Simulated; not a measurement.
# C5H4NOP: results and run times by method

C5H4NOP (SMILES O=Cc1ccpcn1) has 12 atoms, and is taken here as neutral and with spin multiplicity 1. A run at the CCSD(T)/def2-SVP level (136 basis functions) finished in 23 s, on 4 threads of an Arm Neoverse V1.

Neighbour distances include: C–P 1.76 to 1.77 Å, C–O 1.22 Å, C–N 1.33 to 1.35 Å, C–C 1.39 to 1.50 Å. Single points, run with an electronic-structure code. Each one ran with 4 threads of an Arm Neoverse V1.
- MP2 (def2-TZVPP, 315 functions; 12 frozen orbitals): 10 s; energy −663.15803 hartree, correlation energy −1.34861 hartree
- CCSD(T) (def2-SVP, 136 functions; 12 frozen orbitals): 23 s; energy −662.51284 hartree, correlation energy −1.18606 hartree

No cost ratio is given, since the runs differ in settings.

Another geometry was used too. Neighbour distances include: C–P 1.74 to 1.76 Å, C–O 1.20 Å, C–N 1.30 to 1.33 Å, C–C 1.38 to 1.47 Å. Single point, run with an electronic-structure code. Settings: def2-SVP (136 functions); no search from other starts. r²SCAN-D4 took 1.9 s on 4 threads of an Arm Neoverse V1. Result: energy −663.68880 hartree.

The CCSD(T)/def2-SVP run was launched with `dft run input.yaml --threads 4 --pin off --max-ram 7830MiB --events-out events.jsonl --progress --plain --runs-dir runs`.

Each time is the wall time of a single run on a host shared with other jobs, which makes it rough. The times of the program are those of a development build of December 2026. Unless noted, its times include a search for a lower state from other starts. Results belong to these settings; their convergence is not shown here.
